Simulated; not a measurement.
Timings for GaH2ClF: PBE and PBE0

GaH2ClF has 5 atoms, and is taken here as neutral and with spin multiplicity 2. A geometry optimisation at the PBE0-D4/def2-SVP level (74 basis functions) finished in 75 s, on 2 threads of an Arm Neoverse V2. Every run below took under five minutes.

Neighbour distances at the start: Ga–Cl 2.21 Å, Ga–H 1.56 Å. No bond of normal length joins GaH2Cl and F, which come within 2.70 Å. Geometry optimisation, run with an electronic-structure code. Settings: def2-SVP (74 functions); unrestricted. PBE0-D4 took 75 s on 2 threads of an Arm Neoverse V2. Result: energy −2485.10340 hartree, dipole 1.61 D.

Neighbour distances at the start: Ga–Cl 2.22 Å, Ga–H 1.57 Å. No bond of normal length joins GaH2Cl and F, which come within 2.69 Å. Geometry optimisation, computed with an electronic-structure code. Settings: def2-SVP (74 functions); unrestricted. PBE took 61 s on 2 threads of an Arm Neoverse V1. Result: energy −2485.02754 hartree, dipole 1.43 D.

The PBE0-D4 run was launched with:
    dft run input.yaml --threads 2 --pin off --max-ram 3072MiB --backend cpu --events-out ev --progress --plain --runs-dir out

Times are wall-clock times, each measured once on a host shared with other jobs, which makes it rough. The program was a development build of December 2026, and later builds may differ in speed. Unless noted, its times include a search for a lower state from other starts. Results belong to these settings; their convergence is not shown here.
